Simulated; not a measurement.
# How long does CCSD(T) take for C2H5BrCd?

C2H5BrCd (SMILES C[CH2][Cd][Br]) has 9 atoms, and is taken here as neutral and with spin multiplicity 1. A run at the CCSD(T)/def2-TZVPP level (236 basis functions) took 5.7 min, on 4 threads of an Arm Neoverse V1.

Neighbour distances: Cd–Br 2.43 Å, Cd–C 2.12 Å, C–C 1.52 Å, C–H 1.09 to 1.10 Å. Single points, computed with an electronic-structure code. Settings: core potential. Each one ran with 4 threads of an Arm Neoverse V1.

| Method | Basis | Energy (hartree) | Correlation energy (hartree) | HOMO–LUMO gap (eV) | Dipole (D) | Wall time | Notes |
| --- | --- | --- | --- | --- | --- | --- | --- |
| LDA | def2-TZVPP (236 functions) | −2816.61212 | – | 4.76 | – | 1.3 s |  |
| BLYP-D4 | def2-TZVPP (236 functions) | −2821.17142 | – | 4.69 | – | 2.2 s |  |
| B97M-V | def2-TZVPP (236 functions) | −2820.75550 | – | 5.09 | – | 12 s |  |
| r²SCAN-D4 | def2-TZVPP (236 functions) | −2821.21715 | – | 5.30 | 3.49 | 5.5 s | also forces |
| HSE06-D4 | def2-TZVPP (236 functions) | −2820.82302 | – | 5.93 | – | 3.6 s |  |
| LC-ωPBE | def2-TZVPP (236 functions) | −2820.83985 | – | 11.28 | – | 2.6 s |  |
| PBE0-D4 | def2-TZVPP (236 functions) | −2820.82495 | – | 6.68 | – | 3.1 s |  |
| B2PLYP | def2-TZVPP (236 functions) | −2820.68024 | – | – | – | 6.0 s | 11 frozen orbitals |
| MP2 | def2-QZVPP (441 functions) | −2819.83505 | −1.77254 | – | – | 21 s | 11 frozen orbitals |
| RPA@PBE | def2-TZVPP (236 functions) | −2819.90518 | −1.95444 | – | – | 6.0 s | 11 frozen orbitals |
| CCSD(T) | def2-TZVPP (236 functions) | −2819.39287 | −1.38634 | – | – | 5.7 min | 11 frozen orbitals |

On like hardware and at like settings, B2PLYP/def2-TZVPP took about 4.6 times as long as LDA/def2-TZVPP, RPA@PBE/def2-TZVPP about 4.6 times and CCSD(T)/def2-TZVPP about 260 times. No ratio to LDA/def2-TZVPP is drawn for r²SCAN-D4/def2-TZVPP or MP2/def2-QZVPP, since the runs differ in settings.

The CCSD(T)/def2-TZVPP run was launched with `dft run in.yaml --threads 4 --pin off --events-out ev --progress --plain --max-ram 10444MiB`.

Each time is the wall time of a single run on a host shared with other jobs, which makes it rough. The program was a development build of December 2026, and later builds may differ in speed. Unless noted, its times include a search for a lower state from other starts. Results belong to these settings; their convergence is not shown here.
